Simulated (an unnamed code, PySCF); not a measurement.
The cost of calculations on C2H5BF2

C2H5BF2 (SMILES CCB(F)F) has 10 atoms, and is taken here as neutral and with spin multiplicity 1. A run at the CCSD(T)/def2-TZVPP level (225 basis functions) finished in 1.8 min in the unnamed code, on 4 threads of an Arm Neoverse V1.

Neighbour distances: B–F 1.32 Å, C–C 1.52 Å, B–C 1.56 Å, C–H 1.09 to 1.10 Å. Single points, computed with the unnamed code. Each run used 4 threads of an Arm Neoverse V1.

Method              Basis                       Energy (hartree)  Correlation energy (hartree)  HOMO–LUMO gap (eV)  Dipole (D)  Wall time  Notes
LDA                 def2-TZVPP (225 functions)  −301.71874        –                             7.01                –           0.96 s
revPBE-D4           def2-TZVPP (225 functions)  −303.93448        –                             7.32                –           1.6 s
B97M-V              def2-TZVPP (225 functions)  −303.96581        –                             8.15                –           7.5 s
r²SCAN-D4           def2-TZVPP (225 functions)  −303.87531        –                             8.03                1.65        4.2 s      also forces
HSE06-D4            def2-TZVPP (225 functions)  −303.68721        –                             9.02                –           2.5 s
PBE0-D4             def2-TZVPP (225 functions)  −303.70231        –                             9.82                –           1.9 s
revPBE0-D3(BJ)-ATM  def2-TZVPP (225 functions)  −303.89168        –                             –                   –           1.8 s
PBE-QIDH            def2-TZVPP (225 functions)  −303.66331        –                             –                   –           3.8 s      5 frozen orbitals
MP2                 def2-QZVPP (435 functions)  −303.51276        −1.01774                      –                   –           19 s       5 frozen orbitals
RPA@PBE             def2-TZVPP (225 functions)  −303.91670        −1.48811                      –                   –           4.8 s      5 frozen orbitals
CCSD(T)             def2-TZVPP (225 functions)  −303.48321        −1.00193                      –                   –           1.8 min    5 frozen orbitals

At the same numerical settings on the same kind of machine, PBE-QIDH/def2-TZVPP took about 2.4 times as long as revPBE-D4/def2-TZVPP, RPA@PBE/def2-TZVPP about 3.1 times and CCSD(T)/def2-TZVPP about 70 times. No ratio to revPBE-D4/def2-TZVPP is drawn for r²SCAN-D4/def2-TZVPP or MP2/def2-QZVPP, since the runs differ in settings.

Another geometry was used too. Neighbour distances: B–F 1.32 Å, C–C 1.52 Å, B–C 1.56 Å, C–H 1.10 to 1.11 Å. NMR calculations, computed with PySCF 2.14.0 (with in-house routines). Settings: pcSseg-2 (250 functions); density fitting. Each run used 1 thread of an Arm Neoverse V1.

Method  Mean C shielding (ppm)  Mean H shielding (ppm)  HOMO–LUMO gap (eV)
PBE     171.2                   30.16                   7.18
PBE0    176.5                   30.25                   9.74

The CCSD(T)/def2-TZVPP run was launched with:
    dft run in.yaml --threads 4 --pin off --events-out ev --progress --plain --max-ram 10444MiB

Each time is the wall time of a single run on a shared host, where other jobs can slow it. The times of the unnamed code are those of a development build of December 2026. Unless noted, its times include a search for a lower state from other starts. The results hold for the settings shown, and need not be converged.
